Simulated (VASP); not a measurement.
# How long does HSE06 take for Na2PbS?

The system is a crystal of composition Na2PbS. A run at the HSE06 level (8 atoms, 3×3×1 k mesh) finished in 27 min in VASP, with 1 MPI rank on an Intel Xeon Platinum 8375C (Ice Lake).

Cell: 8 atoms, space group P6_3/mmc, edges of 5.253, 5.253 and 10.456 Å, angles of 90°, 90° and 120°, 31.24 Å³ per atom. Single points with forces and stress, run with VASP 6.6.1. Settings: no spin polarisation.
- PBE (plane waves to 500 eV with PAW (Na_pv, Pb_d, S); 4×4×2 mesh; symmetry off): 2.5 min with 1 MPI rank on an AMD EPYC (Zen 5); no gap, pressure −2.0 GPa, largest force 0.006 eV/Å
- HSE06 (plane waves to 400 eV with PAW (Na_pv, Pb_d, S); 3×3×1 mesh): 27 min with 1 MPI rank on an Intel Xeon Platinum 8375C (Ice Lake); no gap, pressure −2.7 GPa, largest force 0.045 eV/Å

No ratio is drawn from the two times, since the runs differ in hardware and settings. The time of HSE06 includes a first step with PBE, which took 40 s.

Each step of the HSE06 run was launched with `mpirun -np 1 vasp_std > vasp.out`.

Each time is the wall time of a single run on a shared host, where other jobs can slow it. The 3×3×1 mesh is coarse, and a denser one would cost more. Results belong to these settings; their convergence is not shown here.
